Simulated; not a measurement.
# LiAl3: results and run times by method

LiAl3 has 4 atoms, and is taken here with a charge of −1 and with spin multiplicity 2. A run at the CCSD(T)/def2-TZVPD level (146 basis functions) finished in 15 s, on 4 threads of an Arm Neoverse V2, building on an earlier run.

Neighbour distances: Al–Al 2.51 Å, Li–Al 2.82 to 2.85 Å. Single points, computed with an electronic-structure code. Settings: def2-TZVPD (146 functions); unrestricted. Each run used 4 threads of an Arm Neoverse V2.

| Method | Energy (hartree) | Correlation energy (hartree) | Wall time | Notes |
| --- | --- | --- | --- | --- |
| PBE-D4 | −734.41326 | – | 5.5 s | no search from other starts; started from an earlier run |
| r²SCAN-D4 | −734.74281 | – | 15 s | no search from other starts; started from an earlier run |
| PBE0-D4 | −734.47322 | – | 23 s |  |
| CCSD(T) | −733.48979 | −0.30889 | 15 s | 15 frozen orbitals; no search from other starts; started from an earlier run |

No ratio to PBE-D4 is drawn for r²SCAN-D4, PBE0-D4 or CCSD(T), because of different settings or a start from an earlier run. The highest filled level lies above zero in at least one run, where the extra charge is then held only by the finite basis. ⟨S²⟩ of the unrestricted determinant reaches 1.71, against 0.75 for a pure spin state. The T1 diagnostic reaches 0.084, so coupled cluster is less dependable here than usual.

The CCSD(T) run was launched with `dft run in.yaml --threads 4 --pin off --events-out ev --progress --plain --max-ram 3916MiB`.

Each time is the wall time of a single run on a shared host, where other jobs can slow it. The program was a development build of December 2026, and later builds may differ in speed. Unless noted, its times include a search for a lower state from other starts. Results belong to these settings; their convergence is not shown here.
